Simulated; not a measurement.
# C7H18N4STi at 8 levels of theory: results, times and hardware

C7H18N4STi has 31 atoms, and is taken here as neutral and with spin multiplicity 1. A run at the CCSD(T)/def2-SVP level (293 basis functions) finished in 15 s, on one NVIDIA H100 GPU and 2 threads of an AMD EPYC 7R13 (Zen 3), building on an earlier run. Every run below took under a minute.

Neighbour distances include: Ti–N 1.89 to 1.98 Å, Ti–C 2.82 Å, C–S 1.60 Å, C–N 1.21 to 1.45 Å. Single points, run with an electronic-structure code. Settings: no search from other starts; started from an earlier run. Hardware for each run: one NVIDIA H100 GPU and 2 threads of an AMD EPYC 7R13 (Zen 3).

| Method | Basis | Energy (hartree) | Correlation energy (hartree) | HOMO–LUMO gap (eV) | Dipole (D) | Wall time | Notes |
| --- | --- | --- | --- | --- | --- | --- | --- |
| PBE-D4 | def2-TZVP (531 functions) | −1743.58561 | – | 3.16 | 4.87 | 3.3 s | density fitting; also forces |
| r²SCAN-D4 | def2-TZVP (531 functions) | −1744.24171 | – | 3.45 | – | 3.4 s | density fitting |
| CAM-B3LYP-D4 | def2-TZVP (531 functions) | −1744.36324 | – | 7.42 | – | 2.9 s | density fitting |
| PBE0-D4 | def2-TZVP (531 functions) | −1743.64964 | – | 5.14 | – | 2.3 s | density fitting |
| PBE-QIDH | def2-TZVP (531 functions) | −1743.31638 | – | – | – | 3.3 s | 21 frozen orbitals; density fitting |
| MP2 | def2-TZVP (531 functions) | −1742.13268 | −2.58137 | – | – | 3.4 s | 21 frozen orbitals |
| RPA@PBE | def2-TZVP (531 functions) | −1743.48148 | −4.13076 | – | – | 5.5 s | 21 frozen orbitals |
| CCSD(T) | def2-SVP (293 functions) | −1741.08506 | −2.32791 | – | – | 15 s | 21 frozen orbitals |

No ratio to PBE-D4/def2-TZVP is drawn for the higher levels, since the runs differ in settings.

The CCSD(T)/def2-SVP run was launched with `dft run in.yaml --threads 2 --pin off --events-out ev --progress --plain --max-ram 31744MiB --backend cuda --devices 0, --max-vram 18GiB`.

Each time is the wall time of a single run on a shared host, where other jobs can slow it. Other jobs may have used the GPU too. The times of the program are those of a development build of December 2026. Results belong to these settings; their convergence is not shown here.
